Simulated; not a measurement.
# CHLiOSe at 3 levels of theory: results, times and hardware

CHLiOSe has 5 atoms, and is taken here as neutral and with spin multiplicity 1. A run at the CCSD(T)/def2-TZVPP level (143 basis functions) took 41 s, on 2 threads of an Intel Xeon at 2.5 GHz (Skylake/Cascade Lake). Every run below took under a minute.

Neighbour distances include: C–Se 1.86 Å, Li–Se 2.40 Å, C–O 1.24 Å, Li–O 1.84 Å. Single points, computed with an electronic-structure code. Hardware for each run: 2 threads of an Intel Xeon at 2.5 GHz (Skylake/Cascade Lake).

| Method | Basis | Energy (hartree) | Correlation energy (hartree) | HOMO–LUMO gap (eV) | Dipole (D) | Wall time | Notes |
| --- | --- | --- | --- | --- | --- | --- | --- |
| PBE0 | def2-TZVPD (160 functions) | −2522.69009 | – | 5.50 | 4.03 | 6.9 s | also forces |
| CCSD(T) | def2-TZVPP (143 functions) | −2521.45411 | −0.73688 | – | – | 41 s | 11 frozen orbitals |

No cost ratio is given, since the runs differ in settings.

Another geometry was used too. Neighbour distances include: C–Se 1.81 Å, Li–Se 2.52 Å, C–O 1.23 Å, Li–O 1.78 Å. Single point, computed with an electronic-structure code. Settings: def2-SVP (74 functions); no search from other starts. r²SCAN-D4 took 2.0 s on 2 threads of an Intel Xeon at 2.5 GHz (Skylake/Cascade Lake). Result: energy −2522.61647 hartree, HOMO–LUMO gap 3.98 eV.

The CCSD(T)/def2-TZVPP run was launched with `dft run input.yaml --threads 2 --pin off --max-ram 4350MiB --events-out events.jsonl --progress --plain --runs-dir runs`.

Times are wall-clock times, each measured once on a host shared with other jobs, which makes it rough. The program was a development build of December 2026, and later builds may differ in speed. Unless noted, its times include a search for a lower state from other starts. Results belong to these settings; their convergence is not shown here.
